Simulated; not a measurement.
# GeHOF at 2 levels of theory: results, times and hardware

GeHOF (SMILES [OH][Ge][F]) has 4 atoms, and is taken here as neutral and with spin multiplicity 3, which need not be its ground state. A run at the PBE0/def2-TZVPD level (143 basis functions) finished in 12 s, on 1 thread of an Intel Xeon at 2.5 GHz (Skylake/Cascade Lake). Every run below took under a minute.

Neighbour distances: Ge–F 1.77 Å, Ge–O 1.78 Å, O–H 0.97 Å. Single point, run with an electronic-structure code. Settings: def2-TZVPD (143 functions); unrestricted. PBE0 took 12 s on 1 thread of an Intel Xeon at 2.5 GHz (Skylake/Cascade Lake). Result: energy −2252.25401 hartree.

Another geometry was used too. Neighbour distances: Ge–F 1.85 Å, Ge–O 1.74 Å, O–H 0.96 Å. Single point, computed with an electronic-structure code. Settings: def2-SVP (65 functions); unrestricted; no search from other starts. r²SCAN-D4 took 4.2 s on 1 thread of an Intel Xeon at 2.5 GHz (Skylake/Cascade Lake). Result: energy −2252.10813 hartree.

The PBE0/def2-TZVPD run was launched with `dft run input.yaml --threads 1 --pin off --max-ram 2610MiB --events-out events.jsonl --progress --plain --runs-dir runs`.

Times are wall-clock times, each measured once on a host shared with other jobs, which makes it rough. The times of the program are those of a development build of December 2026. Unless noted, its times include a search for a lower state from other starts. Results belong to these settings; their convergence is not shown here.
